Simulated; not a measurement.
# Timings for Tl3I2: PBE, CCSD(T) and more

Tl3I2 has 5 atoms, and is taken here as neutral and with spin multiplicity 2. A run at the CCSD(T)/def2-SVP level (130 basis functions) needed 92 s, on 4 threads of an Intel Xeon Platinum 8488C (Sapphire Rapids), building on an earlier run.

Neighbour distances: Tl–Tl 3.44 Å, Tl–I 3.10 to 3.12 Å. Single points, computed with an electronic-structure code. Settings: unrestricted; no search from other starts; core potential; started from an earlier run. Hardware for each run: 4 threads of an Intel Xeon Platinum 8488C (Sapphire Rapids).

| Method | Basis | Energy (hartree) | Correlation energy (hartree) | Dipole (D) | Wall time | Notes |
| --- | --- | --- | --- | --- | --- | --- |
| PBE-D4 | def2-TZVP (250 functions) | −1113.28294 | – | 1.40 | 5.0 s | also forces |
| r²SCAN-D4 | def2-TZVP (250 functions) | −1113.66020 | – | – | 9.5 s |  |
| B3LYP-D4 | def2-TZVP (250 functions) | −1113.58793 | – | – | 16 s |  |
| PBE0-D4 | def2-TZVP (250 functions) | −1113.21785 | – | – | 17 s |  |
| r²SCANh-D4 | def2-TZVP (250 functions) | −1113.56791 | – | – | 19 s |  |
| B2PLYP | def2-TZVP (250 functions) | −1112.17524 | – | – | 18 s | 20 frozen orbitals |
| MP2 | def2-TZVP (250 functions) | −1110.17203 | −2.09177 | – | 17 s | 20 frozen orbitals |
| CCSD(T) | def2-SVP (130 functions) | −1108.55301 | −0.49543 | – | 92 s | 20 frozen orbitals |

No ratio to PBE-D4/def2-TZVP is drawn for the higher levels, since the runs differ in settings.

The CCSD(T)/def2-SVP run was launched with `dft run in.yaml --threads 4 --pin off --events-out ev --progress --plain --max-ram 4787MiB`.

Times are wall-clock times, each measured once on a shared host, where other jobs can slow it. The program was a development build of December 2026, and later builds may differ in speed. Results belong to these settings; their convergence is not shown here.
